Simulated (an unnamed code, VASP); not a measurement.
# How long does r²SCAN take for Cs2Pt?

The system is a crystal of composition Cs2Pt. A relaxation of cell and atoms at the r²SCAN+rVV10 level (6 atoms, 6×6×6 k mesh) took 12 min in the unnamed code, on 2 threads of an Arm Neoverse N1.

Starting cell: 6 atoms, space group R-3m, edges of 10.737 Å, angles of 28.8°, 42.39 Å³ per atom. Relaxation of cell and atoms, computed with the unnamed code. Further output: fields on a grid. Settings: plane waves to 500 eV with PAW; a 6×6×6 k mesh; no spin polarisation. r²SCAN+rVV10 took 12 min on 2 threads of an Arm Neoverse N1. Result: relaxed volume 40.96 Å³/atom, gap 1.68 eV.

Another cell: 3 atoms, space group R-3m, edges of 4.318, 4.318 and 6.889 Å, angles of 108.3°, 108.3° and 60°, 34.56 Å³ per atom. Single point with forces, stress and populations, computed with VASP 6.6.1. Settings: plane waves to 500 eV with PAW (Cs_sv, Pt); a 5×5×5 k mesh; noncollinear spin; LDA+SOC. Result: pressure 3.5 GPa, largest force 0.090 eV/Å.

The r²SCAN+rVV10 run was launched with `dft run input.yaml --threads 2 --pin off --max-ram 2211MiB --backend cpu --events-out ev --progress --plain --runs-dir out`.

Each time is the wall time of a single run on a host shared with other jobs, which makes it rough. The times of the unnamed code are those of a development build of December 2026. Gaps are read on the k mesh, which can miss the band edges. The results hold for the settings shown, and need not be converged.
